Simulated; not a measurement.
# C2H5BClGa: results and run times by method

C2H5BClGa has 10 atoms, and is taken here as neutral and with spin multiplicity 3, which need not be its ground state. A run at the PBE0/def2-TZVPD level (256 basis functions) needed 31 s, on 2 threads of an Arm Neoverse V1. Every run below took under a minute.

Neighbour distances include: Ga–Cl 2.78 Å, Ga–C 2.22 Å, B–Cl 1.87 Å, B–C 1.49 to 1.57 Å. Single point, run with an electronic-structure code. Settings: def2-TZVPD (256 functions); unrestricted. PBE0 took 31 s on 2 threads of an Arm Neoverse V1. Result: energy −2488.60351 hartree.

Another geometry was used too. Neighbour distances include: Ga–Cl 2.50 Å, Ga–C 2.45 Å, B–Cl 1.82 Å, B–C 1.46 to 1.58 Å. Single point, computed with an electronic-structure code. Settings: def2-SVP (117 functions); unrestricted; no search from other starts. r²SCAN-D4 took 5.7 s on 2 threads of an Arm Neoverse V1. Result: energy −2488.50967 hartree.

The PBE0/def2-TZVPD run was launched with `dft run input.yaml --threads 2 --pin off --max-ram 4350MiB --events-out events.jsonl --progress --plain --runs-dir runs`.

Times are wall-clock times, each measured once on a shared host, where other jobs can slow it. The times of the program are those of a development build of December 2026. Unless noted, its times include a search for a lower state from other starts. The results hold for the settings shown, and need not be converged.
